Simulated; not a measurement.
# Sb2Te at 3 levels of theory: results, times and hardware

Sb2Te has 3 atoms, and is taken here with a charge of −1 and with spin multiplicity 2. A run at the PBE0-D4/def2-TZVPD level (171 basis functions) needed 6.0 s, on 4 threads of an Arm Neoverse V1, building on an earlier run.

Neighbour distances: Sb–Te 2.84 Å, Sb–Sb 2.62 Å. Single points, computed with an electronic-structure code. Settings: def2-TZVPD (171 functions); unrestricted; no search from other starts; core potential; started from an earlier run. Each one ran with 4 threads of an Arm Neoverse V1.
- PBE-D4: 3.4 s; energy −748.66911 hartree
- r²SCAN-D4: 8.5 s; energy −748.96704 hartree
- PBE0-D4: 6.0 s; energy −748.70355 hartree

No ratio to PBE-D4 is drawn for r²SCAN-D4 or PBE0-D4, because of a start from an earlier run. The highest filled level lies above zero in at least one run, where the extra charge is then held only by the finite basis.

The PBE0-D4 run was launched with `dft run in.yaml --threads 4 --pin off --events-out ev --progress --plain --max-ram 3916MiB`.

Times are wall-clock times, each measured once on a host shared with other jobs, which makes it rough. The times of the program are those of a development build of December 2026. The results hold for the settings shown, and need not be converged.
